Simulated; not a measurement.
# FeGa47O72: results and run times by method

The system is a supercell of composition FeGa47O72 with a charge of +1 per cell. A run at the r²SCAN level (120 atoms, 1×1×1 shifted k mesh) finished in 16 s, on one NVIDIA GB300 GPU and 8 threads of an Arm Neoverse V2.

Cell: 120 atoms, edges of 12.277, 9.142 and 11.621 Å, angles of 90°, 103.7° and 90°, 10.56 Å³ per atom. Single point with forces, populations and analysis of states, run with an electronic-structure code. Settings: plane waves to 500 eV with PAW; a 1×1×1 shifted k mesh; spin-polarised; symmetry off. r²SCAN took 16 s on one NVIDIA GB300 GPU and 8 threads of an Arm Neoverse V2. Result: gap 0.88 eV, net moment 4.00 μB.

Starting cell: 120 atoms, edges of 12.277, 9.142 and 11.621 Å, angles of 90°, 103.7° and 90°, 10.56 Å³ per atom. Its atoms' positions may differ from those above. Relaxation of the atoms, computed with an electronic-structure code. Further output: populations. Settings: plane waves to 420 eV with PAW; a 1×1×1 shifted k mesh; spin-polarised; symmetry off. PBEsol took 18 s on one NVIDIA GB300 GPU and 8 threads of an Arm Neoverse V2. Result: gap 0.29 eV, net moment 2.00 μB.

The r²SCAN run was launched with `dft run in.yaml --threads 8 --pin off --max-ram 118750MiB --runs-dir r --events-out ev --progress --plain --backend cuda --devices 0,`.

Each time is the wall time of a single run on a host shared with other jobs, which makes it rough. Other jobs may have used the GPU too. The times of the program are those of a development build of December 2026. With spin, its times can include a search for a lower state. Gaps lie between the cell's highest filled and lowest empty level on the k mesh. Results belong to these settings; their convergence is not shown here.
